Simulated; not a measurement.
# The cost of calculations on HgGe3S4

The system is a crystal of composition HgGe3S4. A relaxation of cell and atoms at the r²SCAN+rVV10 level (8 atoms, 8×8×8 k mesh) needed 98 s, on 4 threads of an Arm Neoverse V1. Every run below took under ten minutes.

Starting cell: 8 atoms, space group R-3m, edges of 12.463 Å, angles of 17.6°, 19.29 Å³ per atom. Relaxation of cell and atoms, computed with an electronic-structure code. Settings: plane waves to 500 eV with PAW; an 8×8×8 k mesh; no spin polarisation. r²SCAN+rVV10 took 98 s on 4 threads of an Arm Neoverse V1. Result: relaxed volume 19.71 Å³/atom, no gap.

Starting cell: 8 atoms, space group P1, edges of 12.622, 12.547 and 12.519 Å, angles of 17.5°, 17.7° and 17.7°, 19.80 Å³ per atom. Relaxation of cell and atoms, run with an electronic-structure code. Further output: fields on a grid. Settings: plane waves to 420 eV with PAW; a 6×6×6 k mesh; no spin polarisation. PBEsol took 5.6 min on 4 threads of an Arm Neoverse V1. Result: relaxed volume 19.87 Å³/atom, gap 0.28 eV.

The r²SCAN+rVV10 run was launched with `dft run input.yaml --threads 4 --pin off --max-ram 4608MiB --backend cpu --events-out ev --progress --plain --runs-dir out`.

Each time is the wall time of a single run on a host shared with other jobs, which makes it rough. The times of the program are those of a development build of December 2026. Gaps are read on the k mesh, which can miss the band edges. The results hold for the settings shown, and need not be converged.
